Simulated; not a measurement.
# AlB2H2ClF: results and run times by method

AlB2H2ClF (SMILES FB[BH][Al+][Cl]) has 7 atoms, and is taken here with a charge of +1 and with spin multiplicity 1. A run at the r²SCAN-D4/def2-SVP level (88 basis functions) finished in 4.2 s, on 1 thread of an AMD EPYC (Zen 3).

Neighbour distances include: Al–Cl 1.98 Å, Al–B 2.06 Å, B–F 1.30 Å, B–B 1.75 Å. Single points, run with an electronic-structure code. Hardware for each run: 1 thread of an AMD EPYC (Zen 3).

| Method | Basis | Energy (hartree) | HOMO–LUMO gap (eV) | Wall time | Notes |
| --- | --- | --- | --- | --- | --- |
| r²SCAN-D4 | def2-SVP (88 functions) | −852.65683 | 1.97 | 4.2 s | no search from other starts |
| HF | STO-3G (35 functions) | −841.45870 | – | 0.51 s |  |

No cost ratio is given, since the runs differ in settings.

The r²SCAN-D4/def2-SVP run was launched with `dft run input.yaml --threads 1 --pin off --max-ram 2610MiB --events-out events.jsonl --progress --plain --runs-dir runs`.

Each time is the wall time of a single run on a host shared with other jobs, which makes it rough. The times of the program are those of a development build of December 2026. Unless noted, its times include a search for a lower state from other starts. The results hold for the settings shown, and need not be converged.
